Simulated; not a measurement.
C2H5AlZn at 4 levels of theory: results, times and hardware

C2H5AlZn has 9 atoms, and is taken here as neutral and with spin multiplicity 1. A run at the CCSD(T)/def2-SVP level (102 basis functions) needed 18 s, on 1 thread of an Arm Neoverse V1. Every run below took under a minute.

Neighbour distances include: Zn–Al 2.61 Å, Al–C 1.96 Å, C–C 1.35 Å, Al–H 1.60 Å. Single points, run with an electronic-structure code. Each one ran with 1 thread of an Arm Neoverse V1.

Method   Basis                       Energy (hartree)  Correlation energy (hartree)  HOMO–LUMO gap (eV)  Dipole (D)  Wall time  Notes
PBE0     def2-TZVPD (213 functions)  −2100.56906       –                             4.93                2.61        17 s       also forces
MP2      def2-TZVPP (238 functions)  −2099.60147       −1.24474                      –                   –           13 s       12 frozen orbitals
CCSD(T)  def2-SVP (102 functions)    −2098.68811       −0.74730                      –                   –           18 s       12 frozen orbitals

No ratio to PBE0/def2-TZVPD is drawn for MP2/def2-TZVPP or CCSD(T)/def2-SVP, since the runs differ in settings.

Another geometry was used too. Neighbour distances include: Zn–Al 2.51 Å, Al–C 2.00 Å, C–C 1.33 Å, Al–H 1.56 to 1.58 Å. Single point, run with an electronic-structure code. Settings: def2-SVP (102 functions); no search from other starts. r²SCAN-D4 took 4.5 s on 1 thread of an Arm Neoverse V1. Result: energy −2100.49237 hartree.

The CCSD(T)/def2-SVP run was launched with:
    dft run input.yaml --threads 1 --pin off --max-ram 2610MiB --events-out events.jsonl --progress --plain --runs-dir runs

Times are wall-clock times, each measured once on a host shared with other jobs, which makes it rough. The times of the program are those of a development build of December 2026. Unless noted, its times include a search for a lower state from other starts. The results hold for the settings shown, and need not be converged.
